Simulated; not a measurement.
What HF and r²SCAN cost for InSi2H4F

InSi2H4F (SMILES F[SiH2][In+][SiH2-]) has 8 atoms, and is taken here as neutral and with spin multiplicity 1. A run at the r²SCAN-D4/def2-SVP level (96 basis functions) took 5.4 s, on 1 thread of an Intel Xeon at 2.5 GHz (Skylake/Cascade Lake). Every run below took under ten seconds.

Neighbour distances: In–Si 2.70 to 2.76 Å, Si–F 1.81 Å, Si–H 1.48 to 1.52 Å. Single points, run with an electronic-structure code. Hardware for each run: 1 thread of an Intel Xeon at 2.5 GHz (Skylake/Cascade Lake).

Method     Basis                    Energy (hartree)  HOMO–LUMO gap (eV)  Wall time  Notes
r²SCAN-D4  def2-SVP (96 functions)  −871.05262        2.03                5.4 s      no search from other starts; core potential
HF         STO-3G (54 functions)    −6354.32074       –                   2.2 s

No cost ratio is given, since the runs differ in settings.

The r²SCAN-D4/def2-SVP run was launched with:
    dft run input.yaml --threads 1 --pin off --max-ram 2610MiB --events-out events.jsonl --progress --plain --runs-dir runs

Times are wall-clock times, each measured once on a shared host, where other jobs can slow it. The program was a development build of December 2026, and later builds may differ in speed. Unless noted, its times include a search for a lower state from other starts. Results belong to these settings; their convergence is not shown here.
